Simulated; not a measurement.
# Timings for Al32P31O: PBE and HSE06

The system is a supercell of composition Al32P31O with a charge of +1 per cell. A run at the HSE06 level (64 atoms, 1×1×1 shifted k mesh) needed 12 s, on one NVIDIA GB200 GPU and 8 threads of an Arm Neoverse V2. Every run below took under a minute.

Cell: 64 atoms, edges of 10.940 Å, angles of 90°, 20.46 Å³ per atom. Single points with forces, populations and analysis of states, computed with an electronic-structure code. Settings: plane waves to 420 eV with PAW; a 1×1×1 shifted k mesh; no spin polarisation; symmetry off.
- PBE: 4.7 s on one NVIDIA H100 GPU and 2 threads of an AMD EPYC 7R13 (Zen 3); gap 1.59 eV, largest force 0.095 eV/Å
- HSE06: 12 s on one NVIDIA GB200 GPU and 8 threads of an Arm Neoverse V2; gap 2.35 eV, largest force 0.093 eV/Å

No cost ratio is given, since the runs differ in hardware. The gap is 0.76 eV wider with HSE06 than with PBE.

The HSE06 run was launched with `dft run in.yaml --threads 8 --pin off --max-ram 118750MiB --runs-dir r --events-out ev --progress --plain --backend cuda --devices 0, --max-vram 170GiB`.

Each time is the wall time of a single run on a shared host, where other jobs can slow it. Other jobs may have used the GPU too. The program was a development build of December 2026, and later builds may differ in speed. Gaps lie between the cell's highest filled and lowest empty level on the k mesh. The results hold for the settings shown, and need not be converged.
